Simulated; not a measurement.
The cost of calculations on CH3ClFOSc

CH3ClFOSc has 8 atoms, and is taken here as neutral and with spin multiplicity 3, which need not be its ground state. A run at the CCSD(T)/def2-TZVPP level (241 basis functions) finished in 1.9 min, on one NVIDIA H100 GPU and 1 thread of an AMD EPYC 7R13 (Zen 3). Every run below took under five minutes.

Neighbour distances include: Sc–Cl 2.31 Å, Sc–F 1.82 Å, Sc–O 1.83 Å, C–O 1.38 Å. The geometry need not be a minimum. Single points, computed with an electronic-structure code. Settings: unrestricted. Each one ran with one NVIDIA H100 GPU and 1 thread of an AMD EPYC 7R13 (Zen 3).

Method   Basis                       Energy (hartree)  Correlation energy (hartree)  Wall time  Notes
PBE      def2-TZVP (193 functions)   −1435.42782       –                             10 s
r²SCAN   def2-TZVP (193 functions)   −1435.89552       –                             11 s
B3LYP    def2-TZVP (193 functions)   −1436.08996       –                             4.7 s
PBE0     def2-TZVP (193 functions)   −1435.47996       –                             4.9 s
ωB97M-V  def2-TZVP (193 functions)   −1435.89385       –                             14 s
B2PLYP   def2-TZVP (193 functions)   −1435.53141       –                             10 s       17 frozen orbitals
MP2      def2-QZVPP (424 functions)  −1434.35416       −0.94650                      26 s       17 frozen orbitals
CCSD(T)  def2-TZVPP (241 functions)  −1434.32305       −0.95172                      1.9 min    17 frozen orbitals

No ratio to PBE/def2-TZVP is drawn for the higher levels, because of different settings or searches for a lower state.

The CCSD(T)/def2-TZVPP run was launched with:
    dft run in.yaml --threads 1 --pin off --events-out ev --progress --plain --max-ram 24576MiB --backend cuda --devices 0, --max-vram 18GiB

Each time is the wall time of a single run on a host shared with other jobs, which makes it rough. Other jobs may have used the GPU too. The times of the program are those of a development build of December 2026. Unless noted, its times include a search for a lower state from other starts. Results belong to these settings; their convergence is not shown here.
